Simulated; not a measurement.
# Ru2Al: results and run times by method

Ru2Al has 3 atoms, and is taken here as neutral and with spin multiplicity 2. A run at the PBE0-D4/def2-TZVP level (117 basis functions) took 2.9 min, on 4 threads of an Arm Neoverse N1.

Neighbour distances: Ru–Ru 2.11 Å, Ru–Al 2.30 to 2.42 Å. Single points, computed with an electronic-structure code. Settings: def2-TZVP (117 functions); unrestricted; core potential. Each run used 4 threads of an Arm Neoverse N1.
- PBE-D4 (no search from other starts; started from an earlier run): 12 s; energy −432.10967 hartree
- r²SCAN-D4 (no search from other starts; started from an earlier run): 26 s; energy −432.21636 hartree
- PBE0-D4: 2.9 min; energy −432.00427 hartree

No ratio to PBE-D4 is drawn for r²SCAN-D4 or PBE0-D4, because of different settings or a start from an earlier run. ⟨S²⟩ of the unrestricted determinant reaches 2.50, against 0.75 for a pure spin state.

The PBE0-D4 run was launched with `dft run in.yaml --threads 4 --pin off --events-out ev --progress --plain --max-ram 3916MiB`.

Times are wall-clock times, each measured once on a host shared with other jobs, which makes it rough. The program was a development build of December 2026, and later builds may differ in speed. Unless noted, its times include a search for a lower state from other starts. The results hold for the settings shown, and need not be converged.
